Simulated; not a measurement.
Timings for CH5B2: PBE, CCSD(T) and more

CH5B2 has 8 atoms, and is taken here as neutral and with spin multiplicity 2. A run at the CCSD(T)/def2-TZVPP level (163 basis functions) needed 58 s, on 2 threads of an Arm Neoverse V1. Every run below took under a minute.

Neighbour distances: B–C 1.52 Å, B–B 1.65 Å, C–H 1.09 Å, B–H 1.20 to 1.21 Å. Single points, run with an electronic-structure code. Settings: def2-TZVPP (163 functions); unrestricted. Each run used 2 threads of an Arm Neoverse V1.

Method     Energy (hartree)  Correlation energy (hartree)  Wall time  Notes
PBE-D4     −90.58119         –                             2.2 s
r²SCAN-D4  −90.67035         –                             4.1 s
B3LYP-D4   −90.75787         –                             2.8 s
PBE0-D4    −90.60624         –                             2.6 s
ωB97M-V    −90.66927         –                             9.0 s
CCSD(T)    −90.49409         −0.39888                      58 s       3 frozen orbitals

No ratio to PBE-D4 is drawn for the higher levels, because of different settings or searches for a lower state.

The CCSD(T) run was launched with:
    dft run in.yaml --threads 2 --pin off --events-out ev --progress --plain --max-ram 4352MiB

Times are wall-clock times, each measured once on a host shared with other jobs, which makes it rough. The program was a development build of December 2026, and later builds may differ in speed. Unless noted, its times include a search for a lower state from other starts. The results hold for the settings shown, and need not be converged.
